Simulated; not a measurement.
# K3TeBr at 2 levels of theory: results, times and hardware

The system is a crystal of composition K3TeBr. A run at the r²SCAN level (5 atoms, 6×6×4 k mesh) needed 98 s, on 1 thread of an Arm Neoverse N1, building on an earlier run. Every run below took under five minutes.

Cell: 5 atoms, space group P3m1, edges of 5.816, 5.816 and 7.253 Å, angles of 90°, 90° and 120°, 42.50 Å³ per atom. Single points with analysis of states, computed with an electronic-structure code. Settings: a 6×6×4 k mesh; no spin polarisation; started from an earlier run. Hardware for each run: 1 thread of an Arm Neoverse N1.

| Method | Basis | Gap (eV) | Wall time |
| --- | --- | --- | --- |
| PBE | PAW, 420 eV | 1.99 | 50 s |
| r²SCAN | PAW, 500 eV | 2.41 | 98 s |

No ratio is drawn from the two times, since the runs differ in settings.

The r²SCAN run was launched with `dft run input.yaml --threads 1 --pin off --max-ram 2560MiB --backend cpu --events-out ev --progress --plain --runs-dir out`.

Times are wall-clock times, each measured once on a host shared with other jobs, which makes it rough. The program was a development build of December 2026, and later builds may differ in speed. Gaps are read on the k mesh, which can miss the band edges. The results hold for the settings shown, and need not be converged.
